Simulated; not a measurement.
# The cost of calculations on Mo3O9

Mo3O9 has 12 atoms, and is taken here with a charge of −1 and with spin multiplicity 4, which need not be its ground state. A run at the MP2/def2-SVPD level (309 basis functions) needed 1.9 min, on 4 threads of an Arm Neoverse V2, building on an earlier run. Every run below took under five minutes.

Neighbour distances: Mo–Mo 2.73 to 3.51 Å, Mo–O 1.69 to 2.09 Å, O–O 1.35 Å. Single points, computed with an electronic-structure code. Settings: unrestricted; no search from other starts; core potential; started from an earlier run. Hardware for each run: 4 threads of an Arm Neoverse V2.

| Method | Basis | Energy (hartree) | Correlation energy (hartree) | Wall time | Notes |
| --- | --- | --- | --- | --- | --- |
| PBE-D4 | def2-SVP (219 functions) | −881.00021 | – | 13 s |  |
| r²SCAN-D4 | def2-SVP (219 functions) | −881.31479 | – | 36 s |  |
| HF | def2-SVP (219 functions) | −875.86502 | – | 43 s |  |
| PBE0-D4 | def2-SVP (219 functions) | −880.71390 | – | 20 s |  |
| r²SCANh-D4 | def2-SVP (219 functions) | −881.15868 | – | 31 s |  |
| MP2 | def2-SVPD (309 functions) | −879.01610 | −3.08806 | 1.9 min | 9 frozen orbitals |

No ratio to PBE-D4/def2-SVP is drawn for the higher levels, because of different settings or a start from an earlier run. ⟨S²⟩ of the unrestricted determinant reaches 4.72, against 3.75 for a pure spin state.

The MP2/def2-SVPD run was launched with `dft run in.yaml --threads 4 --pin off --events-out ev --progress --plain --max-ram 6963MiB`.

Times are wall-clock times, each measured once on a host shared with other jobs, which makes it rough. The times of the program are those of a development build of December 2026. The results hold for the settings shown, and need not be converged.
